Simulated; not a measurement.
# CaGa15N16H at 4 levels of theory: results, times and hardware

The system is a supercell of composition CaGa15N16H with a charge of +1 per cell. A run at the HSE06 level (33 atoms, 1×1×1 shifted k mesh) took 41 s, on one NVIDIA H100 GPU and 2 threads of an AMD EPYC 7R13 (Zen 3), building on an earlier run. Every run below took under a minute.

Cell: 33 atoms, edges of 6.437, 6.437 and 10.487 Å, angles of 90°, 90° and 120°, 11.40 Å³ per atom. Single points with forces, computed with an electronic-structure code. Settings: a 1×1×1 shifted k mesh; spin-polarised; total moment held. Each one ran with one NVIDIA H100 GPU and 2 threads of an AMD EPYC 7R13 (Zen 3).
- LDA (plane waves to 420 eV with PAW (an earlier set)): 3.1 s; gap 0.17 eV, largest force 0.321 eV/Å, net moment 1.00 μB
- PBE (plane waves to 550 eV with PAW (an earlier set)): 2.8 s; gap 0.19 eV, largest force 0.022 eV/Å, net moment 1.00 μB
- r²SCAN (plane waves to 500 eV with PAW (an earlier set)): 3.2 s; gap 0.26 eV, largest force 0.465 eV/Å, net moment 1.00 μB
- HSE06 (plane waves to 420 eV with PAW (an earlier set); started from an earlier run; also populations, field gradients and analysis of states): 41 s; gap 1.03 eV, largest force 0.509 eV/Å, net moment 1.00 μB

No ratio to PBE is drawn for r²SCAN or HSE06, since the runs differ in settings. From LDA to HSE06 the gap goes from 0.17 to 1.03 eV. At one k point in this cell, the results of HSE06 may be off.

Times are wall-clock times, each measured once on a shared host, where other jobs can slow it. Other jobs may have used the GPU too. The program was a development build of December 2026, and later builds may differ in speed. With spin, its times can include a search for a lower state. Gaps lie between the cell's highest filled and lowest empty level on the k mesh. The 1×1×1 mesh is coarse, and a denser one would cost more. The results hold for the settings shown, and need not be converged.
